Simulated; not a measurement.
# What PBE and r²SCAN cost for LiHfRh2

The system is a crystal of composition LiHfRh2. A relaxation of cell and atoms at the r²SCAN level (4 atoms, 14×14×14 k mesh) finished in 1.8 min, on 1 thread of an Intel Xeon Platinum 8375C (Ice Lake). Every run below took under five minutes.

Starting cell: 4 atoms, space group Fm-3m, edges of 4.415 Å, angles of 60°, 15.21 Å³ per atom. Relaxations of cell and atoms, run with an electronic-structure code. Settings: a 14×14×14 k mesh; no spin polarisation.
- PBE (plane waves to 420 eV with PAW): 46 s on 1 thread of an Arm Neoverse V2; relaxed volume 15.18 Å³/atom, no gap
- r²SCAN (plane waves to 500 eV with PAW): 1.8 min on 1 thread of an Intel Xeon Platinum 8375C (Ice Lake); relaxed volume 14.83 Å³/atom, no gap

No ratio is drawn from the two times, since the runs differ in hardware and settings.

The r²SCAN run was launched with `dft run input.yaml --threads 1 --pin off --max-ram 2560MiB --backend cpu --events-out ev --progress --plain --runs-dir out`.

Times are wall-clock times, each measured once on a shared host, where other jobs can slow it. The times of the program are those of a development build of December 2026. Results belong to these settings; their convergence is not shown here.
